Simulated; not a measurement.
# Timings for C4H3B: PBE, PBE0 and more

C4H3B has 8 atoms, and is taken here as neutral and with spin multiplicity 1. A geometry optimisation at the PBE0-D4/def2-TZVP level (173 basis functions) took 65 s, on 2 threads of an Arm Neoverse V1.

Neighbour distances at the start: C–C 1.39 to 1.90 Å, B–C 1.51 Å, C–H 1.07 Å, B–H 1.17 Å. Geometry optimisations, run with an electronic-structure code.

| Method | Basis | Energy (hartree) | Dipole (D) | Wall time | Hardware | Notes |
| --- | --- | --- | --- | --- | --- | --- |
| PBE | def2-SVP (85 functions) | −178.43516 | 2.78 | 24 s | 2 threads, Arm Neoverse N1 | no search from other starts |
| B3LYP | def2-SVP (85 functions) | −178.67611 | 3.18 | 65 s | 1 thread, Intel Xeon at 2.7 GHz |  |
| PBE0-D4 | def2-TZVP (173 functions) | −178.64646 | 3.55 | 65 s | 2 threads, Arm Neoverse V1 |  |

No ratio to PBE/def2-SVP is drawn for B3LYP/def2-SVP or PBE0-D4/def2-TZVP, since the runs differ in hardware and settings.

The PBE0-D4/def2-TZVP run was launched with `dft run in.yaml --threads 2 --pin off --events-out ev --progress --plain --max-ram 4352MiB`.

Each time is the wall time of a single run on a host shared with other jobs, which makes it rough. The program was a development build of December 2026, and later builds may differ in speed. Unless noted, its times include a search for a lower state from other starts. The results hold for the settings shown, and need not be converged.
